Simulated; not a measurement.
# How long does r²SCAN take for InAlSnSiH2?

InAlSnSiH2 has 6 atoms, and is taken here with a charge of +1 and with spin multiplicity 2. A run at the r²SCAN-D4/def2-SVP level (98 basis functions) finished in 3.9 s, on 2 threads of an Intel Xeon 6975P-C (Granite Rapids). Every run below took under a minute.

Neighbour distances: In–Sn 3.24 Å, Sn–Si 2.44 Å, Al–Si 2.47 Å, Al–H 1.56 Å. Single points, computed with an electronic-structure code. Settings: unrestricted. Each one ran with 2 threads of an Intel Xeon 6975P-C (Granite Rapids).
- r²SCAN-D4 (def2-SVP, 98 functions; no search from other starts; core potential): 3.9 s; energy −937.21915 hartree
- HF (STO-3G, 74 functions): 13 s; energy −12171.75210 hartree

No ratio is drawn from the two times, since the runs differ in settings. ⟨S²⟩ of the unrestricted determinant reaches 1.62, against 0.75 for a pure spin state.

The r²SCAN-D4/def2-SVP run was launched with `dft run input.yaml --threads 2 --pin off --max-ram 4350MiB --events-out events.jsonl --progress --plain --runs-dir runs`.

Times are wall-clock times, each measured once on a host shared with other jobs, which makes it rough. The times of the program are those of a development build of December 2026. Unless noted, its times include a search for a lower state from other starts. Results belong to these settings; their convergence is not shown here.
